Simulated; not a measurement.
# Timings for Sn5Si2: PBE, CCSD(T) and more

Sn5Si2 has 7 atoms, and is taken here as neutral and with spin multiplicity 1. A run at the CCSD(T)/def2-SVP level (166 basis functions) took 2.4 min, on 4 threads of an Arm Neoverse V2, building on an earlier run. Every run below took under five minutes.

Neighbour distances: Sn–Sn 2.93 to 3.17 Å, Sn–Si 2.57 to 2.74 Å, Si–Si 2.31 Å. Single points, computed with an electronic-structure code. Settings: no search from other starts; core potential; started from an earlier run. Each one ran with 4 threads of an Arm Neoverse V2.

| Method | Basis | Energy (hartree) | Correlation energy (hartree) | HOMO–LUMO gap (eV) | Dipole (D) | Wall time | Notes |
| --- | --- | --- | --- | --- | --- | --- | --- |
| PBE-D4 | def2-TZVP (324 functions) | −1650.46251 | – | 1.26 | 1.22 | 8.5 s | also forces |
| revPBE-D4 | def2-TZVP (324 functions) | −1650.88192 | – | 1.27 | – | 7.5 s |  |
| r²SCAN-D4 | def2-TZVP (324 functions) | −1651.06258 | – | 1.40 | – | 17 s |  |
| CAM-B3LYP-D4 | def2-TZVP (324 functions) | −1650.57997 | – | 4.10 | – | 28 s |  |
| PBE0-D4 | def2-TZVP (324 functions) | −1650.52216 | – | 2.42 | – | 19 s |  |
| CCSD(T) | def2-SVP (166 functions) | −1645.28845 | −0.79390 | – | – | 2.4 min | 30 frozen orbitals |

No ratio to PBE-D4/def2-TZVP is drawn for the higher levels, since the runs differ in settings.

The CCSD(T)/def2-SVP run was launched with `dft run in.yaml --threads 4 --pin off --events-out ev --progress --plain --max-ram 4787MiB`.

Each time is the wall time of a single run on a host shared with other jobs, which makes it rough. The program was a development build of December 2026, and later builds may differ in speed. Results belong to these settings; their convergence is not shown here.
